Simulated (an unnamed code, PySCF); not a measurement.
# Timings for C2H10O2SSi2: r²SCAN and more

C2H10O2SSi2 (SMILES CCO[SiH2]S[SiH2]O) has 17 atoms, and is taken here as neutral and with spin multiplicity 1.

Neighbour distances include: Si–S 2.12 to 2.18 Å, Si–O 1.61 to 1.63 Å, C–O 1.40 Å, C–C 1.52 Å. Single points, run with the unnamed code. Each run used 4 threads of an Arm Neoverse V1.
- r²SCAN-D4 (def2-SVP, 160 functions; no search from other starts): 2.5 s; energy −1209.29618 hartree
- HF (STO-3G, 57 functions): 0.24 s; energy −1192.78866 hartree

No cost ratio is given, since the runs differ in settings.

Another geometry was used too. Neighbour distances include: Si–S 2.15 Å, Si–O 1.61 to 1.62 Å, C–O 1.40 Å, C–C 1.52 Å. NMR calculation with field gradients and fields on a grid, run with PySCF 2.14.0 (with in-house routines). Settings: pcSseg-1 (190 functions); density fitting; PBE0. Result: mean C shielding 146.3 ppm, mean H shielding 28.16 ppm, HOMO–LUMO gap 7.63 eV.

The r²SCAN-D4/def2-SVP run was launched with `dft run input.yaml --threads 4 --pin off --max-ram 7830MiB --events-out events.jsonl --progress --plain --runs-dir runs`.

Times are wall-clock times, each measured once on a shared host, where other jobs can slow it. The times of the unnamed code are those of a development build of December 2026. Unless noted, its times include a search for a lower state from other starts. Results belong to these settings; their convergence is not shown here.
